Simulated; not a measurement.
# Rb4CdBr6 at 2 levels of theory: results, times and hardware

The system is a periodic cell of composition Rb4CdBr6. A run at the r²SCAN level (22 atoms, 3×3×3 k mesh) needed 69 s, on 1 thread of an Intel Xeon 6975P-C (Granite Rapids).

Cell: 22 atoms, space group R-3c, edges of 9.327 Å, angles of 89.3°, 36.88 Å³ per atom. Single points with forces and stress, computed with an electronic-structure code. Settings: a 3×3×3 k mesh; no spin polarisation.
- PBE (plane waves to 420 eV with PAW): 33 s on 1 thread of an Intel Xeon Platinum 8488C (Sapphire Rapids); gap 3.28 eV, pressure 0.7 GPa, largest force 0.056 eV/Å
- r²SCAN (plane waves to 500 eV with PAW; also populations, fields on a grid and field gradients): 69 s on 1 thread of an Intel Xeon 6975P-C (Granite Rapids); gap 3.88 eV, pressure 0.0 GPa, largest force 0.026 eV/Å

No cost ratio is given, since the runs differ in hardware and settings.

The r²SCAN run was launched with `dft run input.yaml --threads 1 --pin off --max-ram 2560MiB --backend cpu --events-out ev --progress --plain --runs-dir out`.

Each time is the wall time of a single run on a shared host, where other jobs can slow it. The times of the program are those of a development build of December 2026. Gaps are read on the k mesh, which can miss the band edges. The results hold for the settings shown, and need not be converged.
